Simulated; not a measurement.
# The cost of calculations on GaGeO2F

GaGeO2F (SMILES [F][Ga-]12[O][Ge+]1[O]2) has 5 atoms, and is taken here as neutral and with spin multiplicity 3, which need not be its ground state. A run at the PBE0/def2-TZVPD level (228 basis functions) needed 2.0 min, on 1 thread of an AMD EPYC (Zen 3). Every run below took under five minutes.

Neighbour distances: Ga–Ge 2.65 Å, Ga–F 1.75 Å, Ge–O 1.86 Å, Ga–O 1.84 Å. Single point, run with an electronic-structure code. Settings: def2-TZVPD (228 functions); unrestricted. PBE0 took 2.0 min on 1 thread of an AMD EPYC (Zen 3). Result: energy −4251.49582 hartree.

Another geometry was used too. Neighbour distances: Ga–Ge 2.64 Å, Ga–F 1.74 Å, Ge–O 1.83 Å, Ga–O 1.81 to 1.82 Å. Single point, computed with an electronic-structure code. Settings: def2-SVP (106 functions); unrestricted; no search from other starts. r²SCAN-D4 took 15 s on 1 thread of an AMD EPYC (Zen 3). Result: energy −4251.31580 hartree.

The PBE0/def2-TZVPD run was launched with `dft run input.yaml --threads 1 --pin off --max-ram 2610MiB --events-out events.jsonl --progress --plain --runs-dir runs`.

Times are wall-clock times, each measured once on a shared host, where other jobs can slow it. The program was a development build of December 2026, and later builds may differ in speed. Unless noted, its times include a search for a lower state from other starts. Results belong to these settings; their convergence is not shown here.
